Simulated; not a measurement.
# Ir2Rh at 2 levels of theory: results, times and hardware

The system is a crystal of composition Ir2Rh. A run at the r²SCAN level (3 atoms, 18×18×8 k mesh) finished in 3.1 min, on 1 thread of an Arm Neoverse N1. Every run below took under five minutes.

Cell: 3 atoms, space group P-3m1, edges of 2.727, 2.727 and 6.681 Å, angles of 90°, 90° and 120°, 14.34 Å³ per atom. Single points with forces, stress, bands on a path, DOS, Bader charges, populations and fields on a grid, computed with an electronic-structure code. Settings: an 18×18×8 k mesh; no spin polarisation. Each run used 1 thread of an Arm Neoverse N1.

| Method | Basis | Gap (eV) | Pressure (GPa) | Largest force (eV/Å) | Wall time |
| --- | --- | --- | --- | --- | --- |
| PBE | PAW, 420 eV | none | 0.0 | 0.000 | 1.7 min |
| r²SCAN | PAW, 500 eV | none | −6.9 | 0.033 | 3.1 min |

No cost ratio is given, since the runs differ in settings.

The r²SCAN run was launched with `dft run input.yaml --threads 1 --pin off --max-ram 2560MiB --backend cpu --events-out ev --progress --plain --runs-dir out`.

Times are wall-clock times, each measured once on a shared host, where other jobs can slow it. The times of the program are those of a development build of December 2026. Results belong to these settings; their convergence is not shown here.
